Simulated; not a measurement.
What r²SCAN and PBE0 cost for SiNH2OCl

SiNH2OCl (SMILES N[Si](=O)Cl) has 6 atoms, and is taken here as neutral and with spin multiplicity 3, which need not be its ground state. A run at the PBE0/def2-TZVPD level (184 basis functions) took 77 s, on 1 thread of an Intel Xeon at 2.5 GHz (Skylake/Cascade Lake).

Neighbour distances: Si–Cl 2.05 Å, Si–O 1.53 Å, Si–N 1.68 Å, N–H 1.01 to 1.02 Å. Single point, run with an electronic-structure code. Settings: def2-TZVPD (184 functions); unrestricted. PBE0 took 77 s on 1 thread of an Intel Xeon at 2.5 GHz (Skylake/Cascade Lake). Result: energy −880.45748 hartree.

Another geometry was used too. Neighbour distances: Si–Cl 1.99 Å, Si–O 1.50 Å, Si–N 1.69 Å, N–H 1.01 Å. Single point, computed with an electronic-structure code. Settings: def2-SVP (74 functions); unrestricted; no search from other starts. r²SCAN-D4 took 13 s on 1 thread of an Intel Xeon at 2.5 GHz (Skylake/Cascade Lake). Result: energy −880.29863 hartree.

The PBE0/def2-TZVPD run was launched with:
    dft run input.yaml --threads 1 --pin off --max-ram 2610MiB --events-out events.jsonl --progress --plain --runs-dir runs

Each time is the wall time of a single run on a host shared with other jobs, which makes it rough. The times of the program are those of a development build of December 2026. Unless noted, its times include a search for a lower state from other starts. The results hold for the settings shown, and need not be converged.
